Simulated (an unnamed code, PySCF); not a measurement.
# The cost of calculations on C4H8FNSi2

C4H8FNSi2 (SMILES N#C[SiH]1CCC[SiH]1F) has 16 atoms, and is taken here as neutral and with spin multiplicity 1. A run at the CCSD(T)/def2-SVP level (160 basis functions) finished in 83 s in the unnamed code, on 2 threads of an Intel Xeon at 2.7 GHz.

Neighbour distances include: Si–Si 2.31 Å, Si–F 1.62 Å, Si–C 1.87 to 1.92 Å, C–N 1.15 Å. NMR calculations, run with PySCF 2.14.0 (with in-house routines). Settings: density fitting.

| Method | Basis | Mean C shielding (ppm) | Mean H shielding (ppm) | HOMO–LUMO gap (eV) | Notes |
| --- | --- | --- | --- | --- | --- |
| BP86 | pcSseg-1 (190 functions) | 133.4 | 29.05 | 4.84 | continuum solvent, chloroform |
| OPBE | 6-31G* (136 functions) | 153.9 | 29.76 | 5.01 | also fields on a grid |
| PBE0 | pcSseg-1 (190 functions) | 139.8 | 29.27 | 6.86 | also field gradients and fields on a grid |

No ratio to BP86/pcSseg-1 is drawn for PBE0/pcSseg-1, since the runs differ in hardware and settings.

Another geometry was used too. Neighbour distances include: Si–Si 2.35 Å, Si–F 1.64 Å, Si–C 1.86 to 1.90 Å, C–N 1.16 Å. Single points, run with the unnamed code. Each run used 2 threads of an Intel Xeon at 2.7 GHz.

| Method | Basis | Energy (hartree) | Correlation energy (hartree) | Wall time | Notes |
| --- | --- | --- | --- | --- | --- |
| MP2 | def2-TZVPP (382 functions) | −889.43743 | −1.33088 | 39 s | 16 frozen orbitals |
| CCSD(T) | def2-SVP (160 functions) | −888.70337 | −1.17177 | 83 s | 16 frozen orbitals |

No ratio is drawn from the two times, since the runs differ in settings.

Neighbour distances include: Si–Si 2.31 Å, Si–F 1.62 Å, Si–C 1.87 to 1.92 Å, C–N 1.15 Å. Single point, computed with the unnamed code. Settings: def2-SVP (160 functions); no search from other starts. r²SCAN-D4 took 3.6 s on 2 threads of an Intel Xeon at 2.7 GHz. Result: energy −890.24118 hartree.

The CCSD(T)/def2-SVP run was launched with `dft run input.yaml --threads 2 --pin off --max-ram 5220MiB --events-out events.jsonl --progress --plain --runs-dir runs`.

Each time is the wall time of a single run on a shared host, where other jobs can slow it. The unnamed code was a development build of December 2026, and later builds may differ in speed. Unless noted, its times include a search for a lower state from other starts. The results hold for the settings shown, and need not be converged.
